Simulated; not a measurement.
# The cost of calculations on GeSiH2

GeSiH2 has 4 atoms, and is taken here as neutral and with spin multiplicity 1. A run at the CCSD(T)/def2-TZVPP level (118 basis functions) took 24 s, on 1 thread of an AMD EPYC (Zen 3). Every run below took under a minute.

Neighbour distances: Ge–Si 2.29 Å, Ge–H 1.78 Å, Si–H 1.67 Å. Single points, run with an electronic-structure code. Each one ran with 1 thread of an AMD EPYC (Zen 3).

| Method | Basis | Energy (hartree) | Correlation energy (hartree) | HOMO–LUMO gap (eV) | Dipole (D) | Wall time | Notes |
| --- | --- | --- | --- | --- | --- | --- | --- |
| PBE0 | def2-TZVPD (115 functions) | −2367.25514 | – | 3.93 | 0.81 | 6.9 s | also forces |
| CCSD(T) | def2-TZVPP (118 functions) | −2365.78826 | −0.39568 | – | – | 24 s | 14 frozen orbitals |

No ratio is drawn from the two times, since the runs differ in settings.

The CCSD(T)/def2-TZVPP run was launched with `dft run input.yaml --threads 1 --pin off --max-ram 2610MiB --events-out events.jsonl --progress --plain --runs-dir runs`.

Times are wall-clock times, each measured once on a host shared with other jobs, which makes it rough. The times of the program are those of a development build of December 2026. Unless noted, its times include a search for a lower state from other starts. The results hold for the settings shown, and need not be converged.
